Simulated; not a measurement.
# What BLYP and CCSD(T) cost for CH5FO2Si

CH5FO2Si (SMILES O[SiH2]C(O)F) has 10 atoms, and is taken here as neutral and with spin multiplicity 1. A run at the CCSD(T)/def2-TZVPP level (236 basis functions) took 81 s, on 4 threads of an Intel Xeon Platinum 8488C (Sapphire Rapids). Every run below took under five minutes.

Neighbour distances include: Si–O 1.64 Å, Si–C 1.91 Å, C–F 1.40 Å, C–O 1.38 Å. Single points, run with an electronic-structure code. Each run used 4 threads of an Intel Xeon Platinum 8488C (Sapphire Rapids).

| Method | Basis | Energy (hartree) | Correlation energy (hartree) | HOMO–LUMO gap (eV) | Dipole (D) | Wall time | Notes |
| --- | --- | --- | --- | --- | --- | --- | --- |
| BLYP-D4 | def2-TZVPP (236 functions) | −581.03222 | – | 5.96 | – | 1.9 s |  |
| revPBE-D4 | def2-TZVPP (236 functions) | −580.93302 | – | 6.01 | – | 1.7 s |  |
| B97M-V | def2-TZVPP (236 functions) | −580.91178 | – | 6.62 | – | 6.0 s |  |
| r²SCAN-D4 | def2-TZVPP (236 functions) | −580.90953 | – | 6.77 | 2.15 | 3.3 s | also forces |
| HSE06-D4 | def2-TZVPP (236 functions) | −580.63206 | – | 7.61 | – | 2.8 s |  |
| PBE0-D4 | def2-TZVPP (236 functions) | −580.65199 | – | 8.39 | – | 2.2 s |  |
| r²SCAN0-D4 | def2-TZVPP (236 functions) | −580.86524 | – | 8.92 | – | 3.6 s |  |
| B2PLYP | def2-TZVPP (236 functions) | −580.76826 | – | – | – | 3.8 s | 9 frozen orbitals |
| MP2 | def2-QZVPP (448 functions) | −580.18210 | −1.10377 | – | – | 13 s | 9 frozen orbitals |
| RPA@PBE | def2-TZVPP (236 functions) | −580.59698 | −1.60757 | – | – | 5.5 s | 9 frozen orbitals |
| CCSD(T) | def2-TZVPP (236 functions) | −580.13847 | −1.08283 | – | – | 81 s | 9 frozen orbitals |

On like hardware and at like settings, B2PLYP/def2-TZVPP took about 2.0 times as long as BLYP-D4/def2-TZVPP, RPA@PBE/def2-TZVPP about 2.9 times and CCSD(T)/def2-TZVPP about 42 times. No ratio to BLYP-D4/def2-TZVPP is drawn for r²SCAN-D4/def2-TZVPP or MP2/def2-QZVPP, since the runs differ in settings.

The CCSD(T)/def2-TZVPP run was launched with `dft run in.yaml --threads 4 --pin off --events-out ev --progress --plain --max-ram 10444MiB`.

Times are wall-clock times, each measured once on a shared host, where other jobs can slow it. The program was a development build of December 2026, and later builds may differ in speed. Unless noted, its times include a search for a lower state from other starts. Results belong to these settings; their convergence is not shown here.
